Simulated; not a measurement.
# How long does r²SCAN take for Zr2Ti3N5?

The system is a crystal of composition Zr2Ti3N5. A run at the r²SCAN level (10 atoms, 12×12×12 k mesh) needed 2.5 min, on 4 threads of an Arm Neoverse V2.

Cell: 10 atoms, space group R-3m, edges of 12.778 Å, angles of 14°, 10.61 Å³ per atom. Single points with forces and stress, computed with an electronic-structure code. Settings: no spin polarisation. Hardware for each run: 4 threads of an Arm Neoverse V2.

| Method | Basis | k mesh | Gap (eV) | Pressure (GPa) | Largest force (eV/Å) | Wall time | Notes |
| --- | --- | --- | --- | --- | --- | --- | --- |
| PBE | PAW, 420 eV | 6×6×6 | none | −0.1 | 0.054 | 2.8 s |  |
| r²SCAN | PAW, 500 eV | 12×12×12 | none | −2.3 | 0.022 | 2.5 min | also bands on a path, DOS, Bader charges, populations and fields on a grid |

No cost ratio is given, since the runs differ in settings.

The r²SCAN run was launched with `dft run input.yaml --threads 4 --pin off --max-ram 8192MiB --backend cpu --events-out ev --progress --plain --runs-dir out`.

Each time is the wall time of a single run on a shared host, where other jobs can slow it. The program was a development build of December 2026, and later builds may differ in speed. Results belong to these settings; their convergence is not shown here.
